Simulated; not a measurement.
# The cost of calculations on Zn15Si17P32

The system is a supercell of composition Zn15Si17P32. A run at the HSE06 level (64 atoms, 1×1×1 shifted k mesh) needed 18 s, on one NVIDIA GB200 GPU and 8 threads of an Arm Neoverse V2.

Cell: 64 atoms, edges of 10.705, 10.705 and 10.445 Å, angles of 90°, 18.70 Å³ per atom. Single points with forces, populations and analysis of states, computed with an electronic-structure code. Settings: a 1×1×1 shifted k mesh; no spin polarisation; symmetry off. Each one ran with one NVIDIA GB200 GPU and 8 threads of an Arm Neoverse V2.

| Method | Basis | Gap (eV) | Largest force (eV/Å) | Wall time |
| --- | --- | --- | --- | --- |
| r²SCAN | PAW, 500 eV | 0.48 | 0.152 | 3.6 s |
| HSE06 | PAW, 420 eV | – | 0.352 | 18 s |

No ratio is drawn from the two times, since the runs differ in settings. At one k point in this cell, the results of HSE06 may be off.

The HSE06 run was launched with `dft run in.yaml --threads 8 --pin off --max-ram 118750MiB --runs-dir r --events-out ev --progress --plain --backend cuda --devices 0, --max-vram 170GiB`.

Times are wall-clock times, each measured once on a host shared with other jobs, which makes it rough. Other jobs may have used the GPU too. The program was a development build of December 2026, and later builds may differ in speed. Gaps lie between the cell's highest filled and lowest empty level on the k mesh. The results hold for the settings shown, and need not be converged.
